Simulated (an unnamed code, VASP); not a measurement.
Cs3KCl4: PBEsol and r²SCAN

The system is a crystal of composition Cs3KCl4. A relaxation of cell and atoms at the r²SCAN+rVV10 level (8 atoms, 4×4×4 k mesh) needed 77 s in the unnamed code, on 4 threads of an Arm Neoverse V1.

Starting cell: 8 atoms, space group I-43m, edges of 6.969 Å, angles of 109.5°, 32.57 Å³ per atom. Relaxation of cell and atoms, computed with the unnamed code. Further output: fields on a grid. Settings: plane waves to 500 eV with PAW; a 4×4×4 k mesh; no spin polarisation. r²SCAN+rVV10 took 77 s on 4 threads of an Arm Neoverse V1. Result: relaxed volume 32.57 Å³/atom, gap 5.46 eV.

Another cell: 8 atoms, edges of 6.976, 6.962 and 6.971 Å, angles of 109.5°, 109.5° and 109.4°, 32.58 Å³ per atom. Single point with forces and stress, computed with VASP 6.6.1. Settings: plane waves to 500 eV with PAW (Cl, Cs_sv, K_sv); a 4×4×4 k mesh; no spin polarisation; PBEsol. Result: gap 4.89 eV, pressure 0.0 GPa.

The r²SCAN+rVV10 run was launched with:
    dft run input.yaml --threads 4 --pin off --max-ram 4608MiB --backend cpu --events-out ev --progress --plain --runs-dir out

Each time is the wall time of a single run on a shared host, where other jobs can slow it. The times of the unnamed code are those of a development build of December 2026. Gaps are read on the k mesh, which can miss the band edges. The results hold for the settings shown, and need not be converged.
